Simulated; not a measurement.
# B2HF: results and run times by method

B2HF has 4 atoms, and is taken here as neutral and with spin multiplicity 3, which need not be its ground state. A run at the CCSD(T)/def2-QZVPP level (201 basis functions) took 29 s, on 4 threads of an Arm Neoverse V2.

Neighbour distances: B–F 1.33 Å, B–B 1.63 Å, B–H 1.21 Å. Single points, computed with an electronic-structure code.

| Method | Basis | Energy (hartree) | Correlation energy (hartree) | Dipole (D) | Wall time | Hardware | Notes |
| --- | --- | --- | --- | --- | --- | --- | --- |
| PBE | cc-pVDZ (47 functions) | −149.84150 | – | – | 6.5 s | 1 thread, Intel Xeon at 2.5 GHz | unrestricted |
| revPBE | cc-pVDZ (47 functions) | −149.97788 | – | – | 8.1 s | 1 thread, Intel Xeon at 2.5 GHz | unrestricted |
| r²SCAN | def2-QZVPP (201 functions) | −150.01593 | – | – | 9.0 s | 1 thread, Arm Neoverse V2 | unrestricted |
| HF | cc-pVDZ (47 functions) | −149.31099 | – | – | 3.1 s | 1 thread, Intel Xeon at 2.5 GHz | unrestricted |
| B3LYP | cc-pVDZ (47 functions) | −150.02953 | – | – | 4.7 s | 1 thread, Intel Xeon at 2.5 GHz | unrestricted |
| PBE0 | cc-pVDZ (47 functions) | −149.85548 | – | 0.90 | 4.7 s | 1 thread, Intel Xeon at 2.5 GHz | unrestricted; also forces |
| r²SCANh | cc-pVDZ (47 functions) | −149.94554 | – | – | 9.5 s | 1 thread, Intel Xeon at 2.5 GHz | unrestricted |
| B2PLYP | cc-pVDZ (47 functions) | −149.88979 | – | – | 6.5 s | 1 thread, Intel Xeon at 2.5 GHz | 3 frozen orbitals; unrestricted |
| MP2 | STO-3G (16 functions) | −147.30921 | −0.06945 | – | 2.1 s | 1 thread, Intel Xeon at 2.5 GHz | 3 frozen orbitals; restricted open-shell |
| RPA@PBE | cc-pVDZ (47 functions) | −149.79419 | −0.51403 | – | 13 s | 1 thread, Intel Xeon at 2.5 GHz | 3 frozen orbitals; unrestricted |
| FIC-NEVPT4(SD)(2,7) | STO-3G (16 functions) | −147.32762 | – | – | 3.1 s | 1 thread, Intel Xeon at 2.5 GHz | frozen core; restricted open-shell |
| CCSD(T) | def2-TZVPP (107 functions) | −149.78859 | −0.42176 | – | 14 s | 1 × NVIDIA H100 + 2 threads, AMD EPYC 7R13 (Zen 3) | 3 frozen orbitals; unrestricted |
| CCSD(T) | def2-QZVPP (201 functions) | −149.82715 | −0.45378 | – | 29 s | 4 threads, Arm Neoverse V2 | 3 frozen orbitals; unrestricted |
| CCSDT(Q) | cc-pVDZ (47 functions) | −149.64559 | −0.33460 | – | 2.9 min | 1 thread, Intel Xeon at 2.5 GHz | 3 frozen orbitals; unrestricted |

No ratio to PBE/cc-pVDZ is drawn for the higher levels, because of different hardware or settings or searches for a lower state. A busy host probably lengthened several of these runs.

The CCSD(T)/def2-QZVPP run was launched with `dft run in.yaml --threads 4 --pin off --events-out ev --progress --plain --max-ram 9574MiB`.

Times are wall-clock times, each measured once on a shared host, where other jobs can slow it. Other jobs may have used the GPU too. The program was a development build of December 2026, and later builds may differ in speed. Unless noted, its times include a search for a lower state from other starts. The results hold for the settings shown, and need not be converged.
